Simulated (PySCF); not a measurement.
# HoH2S2 at 2 levels of theory: results, times and hardware

HoH2S2 has 5 atoms, and is taken here with a charge of +1 and with spin multiplicity 1. A run at the CAM-B3LYP level (79 basis functions) finished in 3.3 s in PySCF, on 2 threads of an AMD EPYC 9R14 (Zen 4), building on an earlier run. Every run below took under ten seconds.

Neighbour distances: Ho–S 2.46 Å, S–H 1.36 Å. Single points with forces, computed with PySCF 2.14.0. Settings: Ho lcecp-1-SVP with ECP56, S def2-SVP, H def2-SVP (79 functions); density fitting; 10 f electrons in the core, outside the multiplicity; started from an earlier run. Hardware for each run: 2 threads of an AMD EPYC 9R14 (Zen 4).
- TPSS: 3.9 s; energy −834.88193 hartree, HOMO–LUMO gap 3.09 eV
- CAM-B3LYP: 3.3 s; energy −834.80278 hartree, HOMO–LUMO gap 6.47 eV

No cost ratio is given, because of a start from an earlier run.

The CAM-B3LYP run was launched with `OMP_NUM_THREADS=2 python run.py`.

Each time is the wall time of a single run on a host shared with other jobs, which makes it rough. Results belong to these settings; their convergence is not shown here.
